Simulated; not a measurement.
# C9H27BrSi4: results and run times by method

C9H27BrSi4 (SMILES C[Si](C)(C)[Si](Br)([Si](C)(C)C)[Si](C)(C)C) has 41 atoms, and is taken here as neutral and with spin multiplicity 1. A geometry optimisation at the B3LYP/def2-SVP level (365 basis functions) took 5.6 min, on 12 threads of an Intel Xeon Platinum 8375C (Ice Lake).

Neighbour distances at the start: Si–Br 2.25 Å, Si–Si 2.24 Å, Si–C 1.87 Å, C–H 1.11 Å. Geometry optimisations, computed with an electronic-structure code. Settings: def2-SVP (365 functions).
- PBE: 58 s on 12 threads of an Intel Xeon 6975P-C (Granite Rapids); energy −4089.06163 hartree, dipole 2.30 D
- r²SCAN: 4.4 min on 12 threads of an Arm Neoverse N1; energy −4090.24722 hartree, dipole 2.41 D
- HF: 5.1 min on 12 threads of an Arm Neoverse N1; energy −4083.91149 hartree, dipole 2.70 D
- B3LYP: 5.6 min on 12 threads of an Intel Xeon Platinum 8375C (Ice Lake); energy −4090.68342 hartree, dipole 2.39 D
- PBE0-D4: 6.0 min on 12 threads of an Arm Neoverse N1; energy −4089.41159 hartree, dipole 2.39 D

No ratio to PBE is drawn for r²SCAN, B3LYP or PBE0-D4, since the runs differ in hardware.

The B3LYP run was launched with `dft run input.yaml --threads 12 --pin off --max-ram 16384MiB --backend cpu --events-out ev --progress --plain --runs-dir out`.

Times are wall-clock times, each measured once on a shared host, where other jobs can slow it. The program was a development build of December 2026, and later builds may differ in speed. Unless noted, its times include a search for a lower state from other starts. The results hold for the settings shown, and need not be converged.
